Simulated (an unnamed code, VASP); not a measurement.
# Timings for NOCl: PBEsol and r²SCAN

The system is a crystal of composition NOCl. A relaxation of cell and atoms at the r²SCAN+rVV10 level (6 atoms, 6×6×6 k mesh) needed 86 s in the unnamed code, on 2 threads of an Intel Xeon 6975P-C (Granite Rapids).

Starting cell: 6 atoms, space group P4/nmm, edges of 4.968, 4.968 and 4.160 Å, angles of 90°, 17.11 Å³ per atom. Relaxation of cell and atoms, computed with the unnamed code. Settings: plane waves to 500 eV with PAW; a 6×6×6 k mesh; no spin polarisation. r²SCAN+rVV10 took 86 s on 2 threads of an Intel Xeon 6975P-C (Granite Rapids). Result: relaxed volume 16.67 Å³/atom, gap 1.69 eV.

Another cell: 6 atoms, space group P4/nmm, edges of 3.229, 3.229 and 7.968 Å, angles of 90°, 13.85 Å³ per atom. Single point with forces, stress and fields on a grid, run with VASP 6.6.1. Settings: plane waves to 600 eV with PAW (Cl, N, O); a 6×6×4 k mesh; no spin polarisation; PBEsol. Result: no gap, pressure −0.1 GPa, largest force 0.014 eV/Å.

The r²SCAN+rVV10 run was launched with `dft run input.yaml --threads 2 --pin off --max-ram 2211MiB --backend cpu --events-out ev --progress --plain --runs-dir out`.

Times are wall-clock times, each measured once on a shared host, where other jobs can slow it. The unnamed code was a development build of December 2026, and later builds may differ in speed. Gaps are read on the k mesh, which can miss the band edges. Results belong to these settings; their convergence is not shown here.
